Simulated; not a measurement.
# Zr31GaO64 at 2 levels of theory: results, times and hardware

The system is a supercell of composition Zr31GaO64. A run at the HSE06 level (96 atoms, 1×1×1 shifted k mesh) needed 83 s, on one NVIDIA GB200 GPU and 8 threads of an Arm Neoverse V2. Every run below took under five minutes.

Cell: 96 atoms, edges of 10.256, 10.423 and 10.590 Å, angles of 90°, 99.6° and 90°, 11.63 Å³ per atom. Single point with forces, populations and analysis of states, run with an electronic-structure code. Settings: plane waves to 420 eV with PAW; a 1×1×1 shifted k mesh; spin-polarised; symmetry off. HSE06 took 83 s on one NVIDIA GB200 GPU and 8 threads of an Arm Neoverse V2. Result: gap 0.40 eV, largest force 1.081 eV/Å, net moment 1.00 μB.

At one k point in this cell, the results of HSE06 may be off. The forces show that the atoms are well away from equilibrium.

Starting cell: 96 atoms, edges of 10.256, 10.423 and 10.590 Å, angles of 90°, 99.6° and 90°, 11.63 Å³ per atom. Its atoms' positions may differ from those above. Relaxation of the atoms, run with an electronic-structure code. Further output: populations. Settings: plane waves to 420 eV with PAW; a 1×1×1 shifted k mesh; spin-polarised; symmetry off. PBEsol took 9.6 s on one NVIDIA GB200 GPU and 8 threads of an Arm Neoverse V2. Result: gap 0.06 eV, net moment 0.99 μB.

The HSE06 run was launched with `dft run in.yaml --threads 8 --pin off --max-ram 118750MiB --runs-dir r --events-out ev --progress --plain --backend cuda --devices 0, --max-vram 170GiB`.

Each time is the wall time of a single run on a host shared with other jobs, which makes it rough. Other jobs may have used the GPU too. The times of the program are those of a development build of December 2026. With spin, its times can include a search for a lower state. Gaps lie between the cell's highest filled and lowest empty level on the k mesh. The results hold for the settings shown, and need not be converged.
